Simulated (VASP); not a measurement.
# Be13Sc: results and run times by method

The system is a periodic cell of composition Be13Sc. A run at the r²SCAN level (28 atoms, 6×6×6 k mesh) took 21 min in VASP, with 1 MPI rank on an Intel Xeon 6975P-C (Granite Rapids).

Cell: 28 atoms, space group Fm-3c, edges of 7.103 Å, angles of 60°, 9.05 Å³ per atom. Single points with forces, stress and field gradients, computed with VASP 6.6.1. Settings: plane waves to 520 eV with PAW (Be, Sc_sv); a 6×6×6 k mesh; no spin polarisation.
- PBE: 7.9 min with 1 MPI rank on an AMD EPYC 7R13 (Zen 3); no gap, pressure −0.4 GPa, largest force 0.029 eV/Å
- r²SCAN: 21 min with 1 MPI rank on an Intel Xeon 6975P-C (Granite Rapids); no gap, pressure −0.3 GPa, largest force 0.020 eV/Å

No ratio is drawn from the two times, since the runs differ in hardware and settings. The time of r²SCAN includes a first step with PBE, which took 6.4 min. A busy host probably lengthened the run of PBE.

Each step of the r²SCAN run was launched with `mpirun -np 1 vasp_std > vasp.out`.

Times are wall-clock times, each measured once on a shared host, where other jobs can slow it. The results hold for the settings shown, and need not be converged.
